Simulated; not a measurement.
How long does CCSD(T) take for C7H9Cl?

C7H9Cl (SMILES C=C1CCC=C1CCl) has 17 atoms, and is taken here as neutral and with spin multiplicity 1. A run at the CCSD(T)/def2-SVP level (161 basis functions) needed 62 s, on 4 threads of an Arm Neoverse V1. Every run below took under five minutes.

Neighbour distances: C–Cl 1.78 Å, C–C 1.34 to 1.54 Å, C–H 1.09 to 1.10 Å. Single points, computed with an electronic-structure code. Each one ran with 4 threads of an Arm Neoverse V1.

Method   Basis                       Energy (hartree)  Correlation energy (hartree)  Wall time  Notes
MP2      def2-TZVPP (385 functions)  −731.22513        −1.33078                      16 s       12 frozen orbitals
CCSD(T)  def2-SVP (161 functions)    −730.63346        −1.19218                      62 s       12 frozen orbitals

No cost ratio is given, since the runs differ in settings.

Another geometry was used too. Neighbour distances: C–Cl 1.78 Å, C–C 1.33 to 1.54 Å, C–H 1.08 to 1.09 Å. Single point, run with an electronic-structure code. Settings: def2-SVP (161 functions); no search from other starts. r²SCAN-D4 took 2.7 s on 4 threads of an Arm Neoverse V1. Result: energy −731.79377 hartree.

The CCSD(T)/def2-SVP run was launched with:
    dft run input.yaml --threads 4 --pin off --max-ram 7830MiB --events-out events.jsonl --progress --plain --runs-dir runs

Times are wall-clock times, each measured once on a host shared with other jobs, which makes it rough. The program was a development build of December 2026, and later builds may differ in speed. Unless noted, its times include a search for a lower state from other starts. The results hold for the settings shown, and need not be converged.
